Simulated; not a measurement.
# What HF and r²SCAN cost for CH5BSe

CH5BSe (SMILES B=C.[SeH2]) has 8 atoms, and is taken here as neutral and with spin multiplicity 1. A run at the r²SCAN-D4/def2-SVP level (85 basis functions) finished in 1.3 s, on 2 threads of an Intel Xeon 6975P-C (Granite Rapids). Every run below took under ten seconds.

Neighbour distances: B–C 1.38 Å, Se–H 1.43 to 1.46 Å, C–H 1.08 Å, B–H 1.15 Å. No bond of normal length joins CH3B and H2Se, which come within 2.11 Å. Single points, run with an electronic-structure code. Hardware for each run: 2 threads of an Intel Xeon 6975P-C (Granite Rapids).

| Method | Basis | Energy (hartree) | Wall time | Notes |
| --- | --- | --- | --- | --- |
| r²SCAN-D4 | def2-SVP (85 functions) | −2467.02863 | 1.3 s | no search from other starts |
| HF | STO-3G (33 functions) | −2438.09691 | 0.18 s |  |

No ratio is drawn from the two times, since the runs differ in settings.

The r²SCAN-D4/def2-SVP run was launched with `dft run input.yaml --threads 2 --pin off --max-ram 4350MiB --events-out events.jsonl --progress --plain --runs-dir runs`.

Each time is the wall time of a single run on a host shared with other jobs, which makes it rough. The program was a development build of December 2026, and later builds may differ in speed. Unless noted, its times include a search for a lower state from other starts. The results hold for the settings shown, and need not be converged.
